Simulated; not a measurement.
# CH6OS2Si at 8 levels of theory: results, times and hardware

CH6OS2Si (SMILES OCS[SiH2]S) has 11 atoms, and is taken here as neutral and with spin multiplicity 1. A run at the CCSD(T)/def2-TZVPP level (272 basis functions) finished in 1.7 min, on 4 threads of an Intel Xeon Platinum 8488C (Sapphire Rapids).

Neighbour distances include: Si–S 2.11 to 2.16 Å, C–S 1.85 Å, C–O 1.38 Å, S–H 1.34 Å. Single points, computed with an electronic-structure code. Each one ran with 4 threads of an Intel Xeon Platinum 8488C (Sapphire Rapids).

| Method | Basis | Energy (hartree) | Correlation energy (hartree) | HOMO–LUMO gap (eV) | Dipole (D) | Wall time | Notes |
| --- | --- | --- | --- | --- | --- | --- | --- |
| PBE-D4 | def2-TZVPP (272 functions) | −1202.33334 | – | 5.04 | 2.29 | 2.1 s | also forces |
| r²SCAN-D4 | def2-TZVPP (272 functions) | −1202.81126 | – | 5.61 | 2.40 | 3.6 s | also forces |
| PBE0-D4 | def2-TZVPP (272 functions) | −1202.43156 | – | 7.18 | – | 3.0 s |  |
| ωB97M-V | def2-TZVPP (272 functions) | −1202.83594 | – | 11.19 | 2.41 | 9.0 s | also forces |
| ωB97X-V | def2-TZVPP (272 functions) | −1202.74637 | – | 11.62 | – | 7.0 s |  |
| B2PLYP | def2-TZVPP (272 functions) | −1202.48467 | – | – | – | 4.8 s | 17 frozen orbitals |
| MP2 | def2-QZVPP (504 functions) | −1201.35164 | −0.96705 | – | – | 19 s | 17 frozen orbitals |
| CCSD(T) | def2-TZVPP (272 functions) | −1201.34055 | −0.99282 | – | – | 1.7 min | 17 frozen orbitals |

At the same numerical settings on the same kind of machine, r²SCAN-D4/def2-TZVPP took about 1.7 times as long as PBE-D4/def2-TZVPP, and ωB97M-V/def2-TZVPP about 4.2 times. No ratio to PBE-D4/def2-TZVPP is drawn for the other higher levels, since the runs differ in settings.

The CCSD(T)/def2-TZVPP run was launched with `dft run in.yaml --threads 4 --pin off --events-out ev --progress --plain --max-ram 10444MiB`.

Each time is the wall time of a single run on a shared host, where other jobs can slow it. The times of the program are those of a development build of December 2026. Unless noted, its times include a search for a lower state from other starts. The results hold for the settings shown, and need not be converged.
